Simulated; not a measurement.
# C4H13AlN2S: results and run times by method

C4H13AlN2S has 21 atoms, and is taken here as neutral and with spin multiplicity 1. A run at the CCSD(T)/def2-TZVPP level finished in 24 s, on one NVIDIA H100 GPU and 4 threads of an AMD EPYC 7R13 (Zen 3). Every run below took under a minute.

Neighbour distances include: Al–S 2.20 Å, Al–N 1.78 Å, C–N 1.44 Å, S–H 1.35 Å. Single points, computed with an electronic-structure code. Settings: def2-TZVPP. Each run used one NVIDIA H100 GPU and 4 threads of an AMD EPYC 7R13 (Zen 3).

| Method | Energy (hartree) | Dipole (D) | Wall time | Notes |
| --- | --- | --- | --- | --- |
| PBE-D4 | −909.93830 | 1.66 | 3.2 s | also forces |
| r²SCAN-D4 | −910.38110 | 1.73 | 5.6 s | also forces |
| B3LYP-D4 | −910.67318 | 1.69 | 4.3 s | also forces |
| PBE0-D4 | −910.02813 | 1.72 | 2.9 s | also forces |
| ωB97M-V | −910.41671 | 1.69 | 5.2 s | also forces |
| PBE-QIDH | −909.80541 | – | 6.1 s |  |
| MP2 | −908.98256 | – | 4.1 s |  |
| CCSD(T) | −909.12148 | – | 24 s |  |

No ratio to PBE-D4 is drawn for the higher levels, because of different settings or a GPU on a shared host.

Each time is the wall time of a single run on a shared host, where other jobs can slow it. Other jobs may have used the GPU too. The times of the program are those of a development build of December 2026. Unless noted, its times include a search for a lower state from other starts. Results belong to these settings; their convergence is not shown here.
